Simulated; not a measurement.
# C4H5F3O2 at 2 levels of theory: results, times and hardware

C4H5F3O2 (SMILES CC(OC=O)C(F)(F)F) has 14 atoms, and is taken here as neutral and with spin multiplicity 1. A run at the r²SCAN-D4/def2-SVP level (151 basis functions) needed 2.1 s, on 4 threads of an Arm Neoverse V1.

Neighbour distances: C–F 1.34 Å, C–O 1.19 to 1.43 Å, C–C 1.52 to 1.53 Å, C–H 1.09 to 1.10 Å. Single points, run with an electronic-structure code. Hardware for each run: 4 threads of an Arm Neoverse V1.
- r²SCAN-D4 (def2-SVP, 151 functions; no search from other starts): 2.1 s; energy −604.68886 hartree
- HF (STO-3G, 50 functions): 0.22 s; energy −594.33307 hartree

No cost ratio is given, since the runs differ in settings.

The r²SCAN-D4/def2-SVP run was launched with `dft run input.yaml --threads 4 --pin off --max-ram 7830MiB --events-out events.jsonl --progress --plain --runs-dir runs`.

Each time is the wall time of a single run on a shared host, where other jobs can slow it. The times of the program are those of a development build of December 2026. Unless noted, its times include a search for a lower state from other starts. Results belong to these settings; their convergence is not shown here.
